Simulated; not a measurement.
# CrCl2: results and run times by method

CrCl2 has 3 atoms, and is taken here with a charge of −1 and with spin multiplicity 6, which need not be its ground state. A run at the CCSD(T)/def2-TZVPD level (140 basis functions) needed 19 s, on 2 threads of an Intel Xeon 6975P-C (Granite Rapids), building on an earlier run. Every run below took under a minute.

Neighbour distances: Cr–Cl 2.17 Å. Single points, run with an electronic-structure code. Settings: def2-TZVPD (140 functions); unrestricted. Each run used 2 threads of an Intel Xeon 6975P-C (Granite Rapids).
- PBE-D4 (no search from other starts; started from an earlier run): 1.8 s; energy −1964.49197 hartree
- r²SCAN-D4 (no search from other starts; started from an earlier run): 4.1 s; energy −1965.01926 hartree
- PBE0-D4: 3.1 s; energy −1964.58752 hartree
- CCSD(T) (15 frozen orbitals; no search from other starts; started from an earlier run): 19 s; energy −1963.35152 hartree, correlation energy −0.80831 hartree

No ratio to PBE-D4 is drawn for r²SCAN-D4, PBE0-D4 or CCSD(T), because of different settings or a start from an earlier run. The highest filled level lies above zero in at least one run, where the extra charge is then held only by the finite basis.

The CCSD(T) run was launched with `dft run in.yaml --threads 2 --pin off --events-out ev --progress --plain --max-ram 4352MiB`.

Times are wall-clock times, each measured once on a shared host, where other jobs can slow it. The times of the program are those of a development build of December 2026. Unless noted, its times include a search for a lower state from other starts. Results belong to these settings; their convergence is not shown here.
